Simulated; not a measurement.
# The cost of calculations on SnO2

SnO2 has 3 atoms, and is taken here with a charge of +1 and with spin multiplicity 2. A run at the CCSD(T)/def2-SVP level (54 basis functions) finished in 29 s, on 1 thread of an Arm Neoverse V2. Every run below took under a minute.

Neighbour distances: Sn–O 1.80 Å. Single points, run with an electronic-structure code. Settings: def2-SVP (54 functions); unrestricted; core potential. Each one ran with 1 thread of an Arm Neoverse V2.

| Method | Energy (hartree) | Correlation energy (hartree) | Wall time | Notes |
| --- | --- | --- | --- | --- |
| PBE | −364.00045 | – | 4.6 s |  |
| B97M-V | −364.08274 | – | 24 s |  |
| r²SCAN | −364.14193 | – | 15 s |  |
| HF | −362.46568 | – | 3.5 s |  |
| B3LYP | −364.19551 | – | 2.6 s |  |
| PBE0 | −363.96751 | – | 3.5 s |  |
| ωB97M-V | −364.02262 | – | 26 s |  |
| B2PLYP | −363.72560 | – | 14 s | 11 frozen orbitals |
| MP2 | −362.83368 | −0.36817 | 7.0 s | 11 frozen orbitals; density fitting; also forces |
| RPA@PBE | −363.07714 | −0.71997 | 8.5 s | 11 frozen orbitals |
| CCSD(T) | −362.90320 | −0.43881 | 29 s | 11 frozen orbitals |

No ratio to PBE is drawn for the higher levels, because of different settings or searches for a lower state. Some correlated runs don't start from the lowest Hartree–Fock determinant. ⟨S²⟩ of the unrestricted determinant reaches 1.33, against 0.75 for a pure spin state. The T1 diagnostic reaches 0.086, so coupled cluster is less dependable here than usual.

The CCSD(T) run was launched with `dft run in.yaml --threads 1 --pin off --events-out ev --progress --plain --max-ram 2393MiB`.

Times are wall-clock times, each measured once on a host shared with other jobs, which makes it rough. The times of the program are those of a development build of December 2026. Unless noted, its times include a search for a lower state from other starts. Results belong to these settings; their convergence is not shown here.
